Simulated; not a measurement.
# How long does CCSD(T) take for CH7AlOSSi?

CH7AlOSSi (SMILES C[O][AlH][S][SiH3]) has 12 atoms, and is taken here as neutral and with spin multiplicity 1. A run at the CCSD(T)/def2-TZVPP level (286 basis functions) took 3.3 min, on 4 threads of an Arm Neoverse V1.

Neighbour distances include: Si–S 2.13 Å, Al–S 2.19 Å, Al–O 1.67 Å, C–O 1.39 Å. Single points, computed with an electronic-structure code. Hardware for each run: 4 threads of an Arm Neoverse V1.

| Method | Basis | Energy (hartree) | Correlation energy (hartree) | HOMO–LUMO gap (eV) | Dipole (D) | Wall time | Notes |
| --- | --- | --- | --- | --- | --- | --- | --- |
| PBE-D4 | def2-TZVPP (286 functions) | −1047.23873 | – | 4.92 | 1.61 | 3.3 s | also forces |
| r²SCAN-D4 | def2-TZVPP (286 functions) | −1047.69481 | – | 5.54 | 1.69 | 6.5 s | also forces |
| B3LYP-D4 | def2-TZVPP (286 functions) | −1047.92157 | – | 6.44 | 1.66 | 7.0 s | also forces |
| PBE0-D4 | def2-TZVPP (286 functions) | −1047.33399 | – | 6.89 | – | 4.3 s |  |
| ωB97X-V | def2-TZVPP (286 functions) | −1047.65413 | – | 11.09 | – | 11 s |  |
| B2PLYP | def2-TZVPP (286 functions) | −1047.38276 | – | – | – | 7.0 s | 17 frozen orbitals |
| MP2 | def2-QZVPP (534 functions) | −1046.26617 | −0.85207 | – | – | 30 s | 17 frozen orbitals |
| CCSD(T) | def2-TZVPP (286 functions) | −1046.26193 | −0.88095 | – | – | 3.3 min | 17 frozen orbitals |

With matching settings and hardware, r²SCAN-D4/def2-TZVPP took about 2.0 times as long as PBE-D4/def2-TZVPP, and B3LYP-D4/def2-TZVPP about 2.2 times. No ratio to PBE-D4/def2-TZVPP is drawn for the other higher levels, since the runs differ in settings.

The CCSD(T)/def2-TZVPP run was launched with `dft run in.yaml --threads 4 --pin off --events-out ev --progress --plain --max-ram 10444MiB`.

Times are wall-clock times, each measured once on a host shared with other jobs, which makes it rough. The times of the program are those of a development build of December 2026. Unless noted, its times include a search for a lower state from other starts. The results hold for the settings shown, and need not be converged.
